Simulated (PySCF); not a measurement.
The cost of calculations on C7H16O

C7H16O (SMILES CCOCC(C)(C)C) has 24 atoms, and is taken here as neutral and with spin multiplicity 1. An NMR calculation at the WP04/pcSseg-1 level (216 basis functions) needed 43 s in PySCF, on 1 thread of an Arm Neoverse V2. Every run below took under a minute.

Neighbour distances: C–O 1.40 Å, C–C 1.52 to 1.53 Å, C–H 1.10 to 1.11 Å. NMR calculations, computed with PySCF 2.14.0 (with in-house routines). Settings: pcSseg-1 (216 functions); density fitting. Each one ran with 1 thread of an Arm Neoverse V2.

Method  Mean C shielding (ppm)  Mean H shielding (ppm)  HOMO–LUMO gap (eV)  Wall time  Notes
PBE     138.8                   29.61                   6.24                51 s
WP04    132.0                   30.05                   8.38                43 s       continuum solvent, chloroform; also field gradients

No ratio is drawn from the two times, since the runs differ in settings.

Each time is the wall time of a single run on a host shared with other jobs, which makes it rough. Results belong to these settings; their convergence is not shown here.
